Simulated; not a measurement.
# The cost of calculations on Nb16H

The system is a supercell of composition Nb16H. A run at the r²SCAN level (17 atoms, 3×3×3 k mesh) finished in 4.3 s, on one NVIDIA H100 GPU and 2 threads of an AMD EPYC 7R13 (Zen 3).

Cell: 17 atoms, edges of 6.617 Å, angles of 90°, 17.04 Å³ per atom. Single points with forces, run with an electronic-structure code. Settings: a 3×3×3 k mesh; no spin polarisation. Hardware for each run: one NVIDIA H100 GPU and 2 threads of an AMD EPYC 7R13 (Zen 3).

| Method | Basis | Gap (eV) | Largest force (eV/Å) | Wall time |
| --- | --- | --- | --- | --- |
| LDA | PAW (an earlier set), 420 eV | none | 0.029 | 2.1 s |
| PBEsol | PAW (an earlier set), 420 eV | none | 0.011 | 2.6 s |
| r²SCAN | PAW (an earlier set), 500 eV | none | 0.043 | 4.3 s |

No ratio to LDA is drawn for r²SCAN, since the runs differ in settings.

Times are wall-clock times, each measured once on a host shared with other jobs, which makes it rough. Other jobs may have used the GPU too. The times of the program are those of a development build of December 2026. Results belong to these settings; their convergence is not shown here.
